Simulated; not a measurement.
# Ga2F at 11 levels of theory: results, times and hardware

Ga2F has 3 atoms, and is taken here with a charge of +1 and with spin multiplicity 3, which need not be its ground state. A run at the CCSDT/6-31G level (67 basis functions) needed 53 s, on 1 thread of an Arm Neoverse V2.

Neighbour distances: Ga–Ga 2.87 Å, Ga–F 2.02 Å. Single points, run with an electronic-structure code. Hardware for each run: 1 thread of an Arm Neoverse V2.

| Method | Basis | Energy (hartree) | Correlation energy (hartree) | Wall time | Notes |
| --- | --- | --- | --- | --- | --- |
| PBE | cc-pVDZ (68 functions) | −3948.52285 | – | 8.0 s | unrestricted |
| r²SCAN | cc-pVDZ (68 functions) | −3949.12011 | – | 29 s | unrestricted |
| HF | cc-pVDZ (68 functions) | −3945.61878 | – | 11 s | unrestricted |
| B3LYP | cc-pVDZ (68 functions) | −3949.29125 | – | 4.8 s | unrestricted |
| HSE06 | cc-pVDZ (68 functions) | −3948.58619 | – | 11 s | unrestricted |
| ωB97M-V | cc-pVDZ (68 functions) | −3948.95893 | – | 27 s | unrestricted |
| B2PLYP | cc-pVDZ (68 functions) | −3948.29532 | – | 14 s | 29 frozen orbitals; unrestricted |
| MP2 | STO-3G (41 functions) | −3899.89516 | −0.10264 | 17 s | 19 frozen orbitals; restricted open-shell; also forces |
| RPA@PBE | cc-pVDZ (68 functions) | −3946.00074 | −0.44721 | 14 s | 29 frozen orbitals; unrestricted |
| CCSD | cc-pVDZ (68 functions) | −3945.89316 | −0.28095 | 1.9 s | 29 frozen orbitals; unrestricted; no search from other starts |
| CCSDT | 6-31G (67 functions) | −3945.21453 | −0.20382 | 53 s | 29 frozen orbitals; restricted open-shell; density fitting |

No ratio to PBE/cc-pVDZ is drawn for the higher levels, because of different settings or searches for a lower state.

The CCSDT/6-31G run was launched with `dft run in.yaml --threads 1 --pin off --events-out ev --progress --plain --max-ram 2393MiB`.

Times are wall-clock times, each measured once on a shared host, where other jobs can slow it. The times of the program are those of a development build of December 2026. Unless noted, its times include a search for a lower state from other starts. The results hold for the settings shown, and need not be converged.
